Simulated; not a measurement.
# Timings for C3H7BeF: HF and r²SCAN

C3H7BeF has 12 atoms, and is taken here as neutral and with spin multiplicity 1. A run at the r²SCAN-D4/def2-SVP level (100 basis functions) took 4.8 s, on 2 threads of an AMD EPYC (Zen 3). Every run below took under ten seconds.

Neighbour distances include: C–F 1.40 Å, Be–F 1.70 Å, C–C 1.51 to 1.53 Å, Be–C 1.77 Å. Single points, run with an electronic-structure code. Each run used 2 threads of an AMD EPYC (Zen 3).

| Method | Basis | Energy (hartree) | Wall time | Notes |
| --- | --- | --- | --- | --- |
| r²SCAN-D4 | def2-SVP (100 functions) | −232.78984 | 4.8 s | no search from other starts |
| HF | STO-3G (32 functions) | −228.81128 | 0.97 s |  |

No cost ratio is given, since the runs differ in settings.

The r²SCAN-D4/def2-SVP run was launched with `dft run input.yaml --threads 2 --pin off --max-ram 4350MiB --events-out events.jsonl --progress --plain --runs-dir runs`.

Times are wall-clock times, each measured once on a host shared with other jobs, which makes it rough. The program was a development build of December 2026, and later builds may differ in speed. Unless noted, its times include a search for a lower state from other starts. Results belong to these settings; their convergence is not shown here.
